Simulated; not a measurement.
# How long does HSE06 take for Ga16SbN15?

The system is a supercell of composition Ga16SbN15 with a charge of +1 per cell. A run at the HSE06 level (32 atoms, 1×1×1 shifted k mesh) took 36 s, on one NVIDIA H100 GPU and 2 threads of an AMD EPYC 7R13 (Zen 3), building on an earlier run. Every run below took under a minute.

Cell: 32 atoms, edges of 6.437, 6.437 and 10.486 Å, angles of 90°, 90° and 120°, 11.76 Å³ per atom. Single points with forces, run with an electronic-structure code. Settings: a 1×1×1 shifted k mesh; spin-polarised; total moment held. Hardware for each run: one NVIDIA H100 GPU and 2 threads of an AMD EPYC 7R13 (Zen 3).

| Method | Basis | Gap (eV) | Largest force (eV/Å) | Net moment (μB) | Wall time | Notes |
| --- | --- | --- | --- | --- | --- | --- |
| LDA | PAW, 420 eV | 0.25 | 0.170 | 1.00 | 6.7 s |  |
| PBE | PAW, 550 eV | 0.32 | 0.022 | 1.00 | 9.2 s |  |
| r²SCAN | PAW, 500 eV | 0.53 | 0.166 | 1.00 | 10 s |  |
| HSE06 | PAW, 420 eV | 1.19 | 0.194 | 1.00 | 36 s | started from an earlier run; also populations, field gradients and analysis of states |

No ratio to PBE is drawn for r²SCAN or HSE06, since the runs differ in settings. From LDA to HSE06 the gap goes from 0.25 to 1.19 eV. At one k point in this cell, the results of HSE06 may be off.

Times are wall-clock times, each measured once on a host shared with other jobs, which makes it rough. Other jobs may have used the GPU too. The times of the program are those of a development build of December 2026. With spin, its times can include a search for a lower state. Gaps lie between the cell's highest filled and lowest empty level on the k mesh. The 1×1×1 mesh is coarse, and a denser one would cost more. Results belong to these settings; their convergence is not shown here.
